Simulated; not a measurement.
# The cost of calculations on C4H6F2O2S

C4H6F2O2S (SMILES CS(=O)CC(=O)C(F)F) has 15 atoms, and is taken here as neutral and with spin multiplicity 1. A run at the CCSD(T)/def2-SVP level (160 basis functions) finished in 80 s, on 4 threads of an Arm Neoverse V1.

Neighbour distances include: S–O 1.51 Å, C–S 1.83 to 1.88 Å, C–F 1.34 to 1.37 Å, C–O 1.21 Å. Single points, computed with an electronic-structure code. Hardware for each run: 4 threads of an Arm Neoverse V1.

| Method | Basis | Energy (hartree) | Correlation energy (hartree) | Wall time | Notes |
| --- | --- | --- | --- | --- | --- |
| MP2 | def2-TZVPP (374 functions) | −903.07062 | −1.80569 | 14 s | 13 frozen orbitals |
| CCSD(T) | def2-SVP (160 functions) | −902.00026 | −1.51059 | 80 s | 13 frozen orbitals |

No cost ratio is given, since the runs differ in settings.

Another geometry was used too. Neighbour distances include: S–O 1.45 Å, C–S 1.84 to 1.93 Å, C–F 1.35 to 1.36 Å, C–O 1.21 Å. Single point, computed with an electronic-structure code. Settings: def2-SVP (160 functions); no search from other starts. r²SCAN-D4 took 2.6 s on 4 threads of an Arm Neoverse V1. Result: energy −903.50922 hartree.

The CCSD(T)/def2-SVP run was launched with `dft run input.yaml --threads 4 --pin off --max-ram 7830MiB --events-out events.jsonl --progress --plain --runs-dir runs`.

Times are wall-clock times, each measured once on a shared host, where other jobs can slow it. The times of the program are those of a development build of December 2026. Unless noted, its times include a search for a lower state from other starts. Results belong to these settings; their convergence is not shown here.
